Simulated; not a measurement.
# The cost of calculations on TiP

The system is a crystal of composition TiP. A run at the r²SCAN level (4 atoms, 12×12×12 k mesh) took 28 s, on 1 thread of an Intel Xeon 6975P-C (Granite Rapids). Every run below took under a minute.

Starting cell: 4 atoms, space group R3m, edges of 6.254 Å, angles of 32.4°, 15.57 Å³ per atom. Relaxation of cell and atoms, computed with an electronic-structure code. Settings: plane waves to 420 eV with PAW; a 12×12×12 k mesh; no spin polarisation. PBE took 47 s on 1 thread of an Intel Xeon 6975P-C (Granite Rapids). Result: relaxed volume 15.57 Å³/atom, no gap.

Another cell: 4 atoms, space group R3m, edges of 6.271 Å, angles of 32.2°, 15.57 Å³ per atom. Single point with forces and stress, run with an electronic-structure code. Settings: plane waves to 500 eV with PAW; a 12×12×12 k mesh; no spin polarisation. r²SCAN took 28 s on 1 thread of an Intel Xeon 6975P-C (Granite Rapids). Result: no gap, pressure −0.5 GPa, largest force 0.049 eV/Å.

The r²SCAN run was launched with `dft run input.yaml --threads 1 --pin off --max-ram 2560MiB --backend cpu --events-out ev --progress --plain --runs-dir out`.

Each time is the wall time of a single run on a shared host, where other jobs can slow it. The times of the program are those of a development build of December 2026. Results belong to these settings; their convergence is not shown here.
